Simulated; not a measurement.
# VGa47O72 at 2 levels of theory: results, times and hardware

The system is a supercell of composition VGa47O72. A run at the HSE06 level (120 atoms, 1×1×1 shifted k mesh) took 76 s, on one NVIDIA GB200 GPU and 8 threads of an Arm Neoverse V2. Every run below took under five minutes.

Cell: 120 atoms, edges of 12.277, 9.142 and 11.621 Å, angles of 90°, 103.7° and 90°, 10.56 Å³ per atom. Single point with forces, populations and analysis of states, computed with an electronic-structure code. Settings: plane waves to 420 eV with PAW; a 1×1×1 shifted k mesh; no spin polarisation; symmetry off. HSE06 took 76 s on one NVIDIA GB200 GPU and 8 threads of an Arm Neoverse V2. Result: gap 0.60 eV, largest force 2.491 eV/Å.

The forces show that the atoms are well away from equilibrium.

Starting cell: 120 atoms, edges of 12.277, 9.142 and 11.621 Å, angles of 90°, 103.7° and 90°, 10.56 Å³ per atom. Its atoms' positions may differ from those above. Relaxation of the atoms, run with an electronic-structure code. Further output: populations. Settings: plane waves to 420 eV with PAW; a 1×1×1 shifted k mesh; spin-polarised; symmetry off. PBEsol took 9.1 s on one NVIDIA GB200 GPU and 8 threads of an Arm Neoverse V2. Result: gap 0.08 eV, net moment 1.99 μB.

The HSE06 run was launched with `dft run in.yaml --threads 8 --pin off --max-ram 118750MiB --runs-dir r --events-out ev --progress --plain --backend cuda --devices 0, --max-vram 170GiB`.

Each time is the wall time of a single run on a host shared with other jobs, which makes it rough. Other jobs may have used the GPU too. The times of the program are those of a development build of December 2026. With spin, its times can include a search for a lower state. Gaps lie between the cell's highest filled and lowest empty level on the k mesh. Results belong to these settings; their convergence is not shown here.
